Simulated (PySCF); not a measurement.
Timings for C7H11N: CAM-B3LYP and PBE0

C7H11N (SMILES C#CC1(C)NCC1C) has 19 atoms, and is taken here as neutral and with spin multiplicity 1. A TDDFT calculation at the PBE0/def2-SVPD level (248 basis functions) took 54 s in PySCF, on 1 thread of an Arm Neoverse V2. Every run below took under five minutes.

Neighbour distances: C–N 1.46 to 1.47 Å, C–C 1.20 to 1.56 Å, N–H 1.01 Å, C–H 1.05 to 1.10 Å. TDDFT calculation with polarisability and fields on a grid, computed with PySCF 2.14.0 (with in-house routines). Settings: def2-SVPD (248 functions); density fitting. PBE0 (6 singlets and 2 triplets) took 54 s on 1 thread of an Arm Neoverse V2. Result: lowest singlet excitation 6.11 eV, HOMO–LUMO gap 7.27 eV.

Neighbour distances: C–N 1.46 to 1.47 Å, C–C 1.20 to 1.56 Å, N–H 1.01 Å, C–H 1.05 to 1.10 Å. NMR calculation, computed with PySCF 2.14.0 (with in-house routines). Settings: pcSseg-1 (191 functions); density fitting. CAM-B3LYP took 1.8 min on 1 thread of an Intel Xeon at 2.5 GHz. Result: mean C shielding 132.8 ppm, mean H shielding 30.02 ppm, HOMO–LUMO gap 10.13 eV.

Each time is the wall time of a single run on a shared host, where other jobs can slow it. The results hold for the settings shown, and need not be converged.
